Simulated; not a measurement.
Timings for C2H8OSi2: LDA, CCSD(T) and more

C2H8OSi2 (SMILES OC([SiH3])=C[SiH3]) has 13 atoms, and is taken here as neutral and with spin multiplicity 1. A run at the CCSD(T)/def2-TZVPP level (289 basis functions) finished in 2.3 min, on 4 threads of an Intel Xeon 6975P-C (Granite Rapids). Every run below took under five minutes.

Neighbour distances include: Si–C 1.86 to 1.88 Å, C–O 1.36 Å, C–C 1.34 Å, Si–H 1.48 to 1.49 Å. Single points, computed with an electronic-structure code. Each one ran with 4 threads of an Intel Xeon 6975P-C (Granite Rapids).

Method      Basis                       Energy (hartree)  Correlation energy (hartree)  HOMO–LUMO gap (eV)  Dipole (D)  Wall time  Notes
LDA         def2-TZVPP (289 functions)  −731.64857        –                             4.28                –           1.2 s
revPBE-D4   def2-TZVPP (289 functions)  −735.14107        –                             4.36                –           1.6 s
B97M-V      def2-TZVPP (289 functions)  −735.11032        –                             4.75                –           4.8 s
r²SCAN-D4   def2-TZVPP (289 functions)  −735.14152        –                             4.72                1.34        3.1 s      also forces
HSE06-D4    def2-TZVPP (289 functions)  −734.83965        –                             5.61                –           2.5 s
PBE0-D4     def2-TZVPP (289 functions)  −734.86197        –                             6.39                –           2.3 s
r²SCANh-D4  def2-TZVPP (289 functions)  −735.13008        –                             5.49                –           3.3 s
B2PLYP      def2-TZVPP (289 functions)  −734.91235        –                             –                   –           4.4 s      13 frozen orbitals
MP2         def2-QZVPP (551 functions)  −734.07326        −0.87433                      –                   –           19 s       13 frozen orbitals
RPA@PBE     def2-TZVPP (289 functions)  −734.51352        −1.40976                      –                   –           4.0 s      13 frozen orbitals
CCSD(T)     def2-TZVPP (289 functions)  −734.08126        −0.90747                      –                   –           2.3 min    13 frozen orbitals

On like hardware and at like settings, B2PLYP/def2-TZVPP took about 3.6 times as long as LDA/def2-TZVPP, RPA@PBE/def2-TZVPP about 3.3 times and CCSD(T)/def2-TZVPP about 110 times. No ratio to LDA/def2-TZVPP is drawn for r²SCAN-D4/def2-TZVPP or MP2/def2-QZVPP, since the runs differ in settings.

The CCSD(T)/def2-TZVPP run was launched with:
    dft run in.yaml --threads 4 --pin off --events-out ev --progress --plain --max-ram 10444MiB

Each time is the wall time of a single run on a shared host, where other jobs can slow it. The program was a development build of December 2026, and later builds may differ in speed. Unless noted, its times include a search for a lower state from other starts. Results belong to these settings; their convergence is not shown here.
